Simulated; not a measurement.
# Si2NH3OF2: results and run times by method

Si2NH3OF2 (SMILES N=[Si](F)O[SiH2]F) has 9 atoms, and is taken here as neutral and with spin multiplicity 1. A run at the r²SCAN-D4/def2-SVP level (107 basis functions) finished in 1.9 s, on 2 threads of an Intel Xeon Platinum 8259CL (Cascade Lake). Every run below took under ten seconds.

Neighbour distances include: Si–F 1.60 Å, Si–O 1.60 to 1.62 Å, Si–N 1.61 Å, Si–H 1.44 to 1.45 Å. Single points, computed with an electronic-structure code. Hardware for each run: 2 threads of an Intel Xeon Platinum 8259CL (Cascade Lake).
- r²SCAN-D4 (def2-SVP, 107 functions; no search from other starts): 1.9 s; energy −909.97473 hartree, HOMO–LUMO gap 5.10 eV
- HF (STO-3G, 41 functions): 0.28 s; energy −896.61025 hartree

No ratio is drawn from the two times, since the runs differ in settings.

The r²SCAN-D4/def2-SVP run was launched with `dft run input.yaml --threads 2 --pin off --max-ram 4350MiB --events-out events.jsonl --progress --plain --runs-dir runs`.

Times are wall-clock times, each measured once on a host shared with other jobs, which makes it rough. The program was a development build of December 2026, and later builds may differ in speed. Unless noted, its times include a search for a lower state from other starts. The results hold for the settings shown, and need not be converged.
